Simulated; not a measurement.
# Timings for C2H3K: PBE0 and CCSD(T)

C2H3K has 6 atoms, and is taken here as neutral and with spin multiplicity 1. A run at the CCSD(T)/def2-TZVPP level (137 basis functions) finished in 12 s, on 2 threads of an Arm Neoverse V1. Every run below took under a minute.

Neighbour distances: K–C 3.00 to 3.48 Å, C–C 1.21 Å, K–H 2.32 to 2.75 Å, C–H 1.06 to 1.10 Å. Single points, run with an electronic-structure code. Each run used 2 threads of an Arm Neoverse V1.

| Method | Basis | Energy (hartree) | Correlation energy (hartree) | HOMO–LUMO gap (eV) | Dipole (D) | Wall time | Notes |
| --- | --- | --- | --- | --- | --- | --- | --- |
| PBE0 | def2-TZVPD (137 functions) | −677.56816 | – | 3.26 | 7.97 | 2.6 s | also forces |
| CCSD(T) | def2-TZVPP (137 functions) | −677.08679 | −0.54675 | – | – | 12 s | 7 frozen orbitals |

No ratio is drawn from the two times, since the runs differ in settings.

The CCSD(T)/def2-TZVPP run was launched with `dft run input.yaml --threads 2 --pin off --max-ram 4350MiB --events-out events.jsonl --progress --plain --runs-dir runs`.

Each time is the wall time of a single run on a host shared with other jobs, which makes it rough. The times of the program are those of a development build of December 2026. Unless noted, its times include a search for a lower state from other starts. Results belong to these settings; their convergence is not shown here.
